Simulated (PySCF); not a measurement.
# C5H11FSeSi: results and run times by method

C5H11FSeSi (SMILES CC1[Se]CCC1(F)[SiH3]) has 19 atoms, and is taken here as neutral and with spin multiplicity 1. An NMR calculation at the PBE0/pcSseg-1 level (222 basis functions) took 43 s in PySCF, on 1 thread of an Arm Neoverse V1. Every run below took under a minute.

Neighbour distances include: C–Se 1.98 to 1.99 Å, Si–C 1.93 Å, C–F 1.40 Å, C–C 1.51 to 1.53 Å. NMR calculations, computed with PySCF 2.14.0 (with in-house routines). Settings: density fitting. Hardware for each run: 1 thread of an Arm Neoverse V1.

| Method | Basis | Mean C shielding (ppm) | Mean H shielding (ppm) | HOMO–LUMO gap (eV) | Wall time | Notes |
| --- | --- | --- | --- | --- | --- | --- |
| PW91 | cc-pVDZ (184 functions) | 144.8 | 28.86 | 4.10 | 52 s |  |
| PBE0 | pcSseg-1 (222 functions) | 139.3 | 28.83 | 6.27 | 43 s | continuum solvent, tetrahydrofuran |

No cost ratio is given, since the runs differ in settings.

Each time is the wall time of a single run on a host shared with other jobs, which makes it rough. Results belong to these settings; their convergence is not shown here.
